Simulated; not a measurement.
# SiHSOCl2 at 11 levels of theory: results, times and hardware

SiHSOCl2 (SMILES O[Si]([S])(Cl)Cl) has 6 atoms, and is taken here as neutral and with spin multiplicity 2. A run at the CCSD(T)/def2-TZVPP level (213 basis functions) needed 4.9 min, on 4 threads of an Arm Neoverse V2. Every run below took under ten minutes.

Neighbour distances: Si–Cl 2.02 to 2.04 Å, Si–S 2.10 Å, Si–O 1.62 Å, O–H 0.96 Å. Single points, run with an electronic-structure code. Settings: unrestricted. Hardware for each run: 4 threads of an Arm Neoverse V2.

| Method | Basis | Energy (hartree) | Correlation energy (hartree) | Dipole (D) | Wall time | Notes |
| --- | --- | --- | --- | --- | --- | --- |
| LDA | def2-TZVPP (213 functions) | −1678.11985 | – | – | 3.7 s |  |
| BLYP-D4 | def2-TZVPP (213 functions) | −1684.14487 | – | – | 7.5 s |  |
| B97M-V | def2-TZVPP (213 functions) | −1683.71296 | – | – | 25 s |  |
| r²SCAN-D4 | def2-TZVPP (213 functions) | −1684.00663 | – | 1.68 | 25 s | also forces |
| CAM-B3LYP-D4 | def2-TZVPP (213 functions) | −1684.17773 | – | – | 18 s |  |
| HSE06-D4 | def2-TZVPP (213 functions) | −1683.48311 | – | – | 16 s |  |
| PBE0-D4 | def2-TZVPP (213 functions) | −1683.51558 | – | – | 16 s |  |
| B2PLYP | def2-TZVPP (213 functions) | −1683.59756 | – | – | 15 s | 21 frozen orbitals |
| MP2 | def2-QZVPP (367 functions) | −1682.16866 | −0.95086 | – | 47 s | 21 frozen orbitals |
| RPA@PBE | def2-TZVPP (213 functions) | −1682.51293 | −1.41641 | – | 13 s | 21 frozen orbitals |
| CCSD(T) | def2-TZVPP (213 functions) | −1682.12720 | −0.95871 | – | 4.9 min | 21 frozen orbitals |

No ratio to LDA/def2-TZVPP is drawn for the higher levels, because of different settings or searches for a lower state.

The CCSD(T)/def2-TZVPP run was launched with `dft run in.yaml --threads 4 --pin off --events-out ev --progress --plain --max-ram 10444MiB`.

Each time is the wall time of a single run on a shared host, where other jobs can slow it. The times of the program are those of a development build of December 2026. Unless noted, its times include a search for a lower state from other starts. Results belong to these settings; their convergence is not shown here.
